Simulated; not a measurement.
# Timings for Ga64P64O: r²SCAN and HSE06

The system is a supercell of composition Ga64P64O with a charge of −2 per cell. A run at the HSE06 level (129 atoms, 1×1×1 shifted k mesh) finished in 1.9 min, on one NVIDIA H100 GPU and 4 threads of an AMD EPYC 7R13 (Zen 3).

Cell: 129 atoms, edges of 15.420 Å, angles of 60°, 20.10 Å³ per atom. Single points with forces, run with an electronic-structure code. Settings: a 1×1×1 shifted k mesh; no spin polarisation. Hardware for each run: one NVIDIA H100 GPU and 4 threads of an AMD EPYC 7R13 (Zen 3).
- r²SCAN (plane waves to 500 eV with PAW (an earlier set)): 8.8 s; gap 1.98 eV, largest force 0.272 eV/Å
- HSE06 (plane waves to 420 eV with PAW (an earlier set)): 1.9 min; gap 2.42 eV, largest force 0.320 eV/Å

No cost ratio is given, since the runs differ in settings.

Times are wall-clock times, each measured once on a host shared with other jobs, which makes it rough. Other jobs may have used the GPU too. The program was a development build of December 2026, and later builds may differ in speed. Gaps lie between the cell's highest filled and lowest empty level on the k mesh. The results hold for the settings shown, and need not be converged.
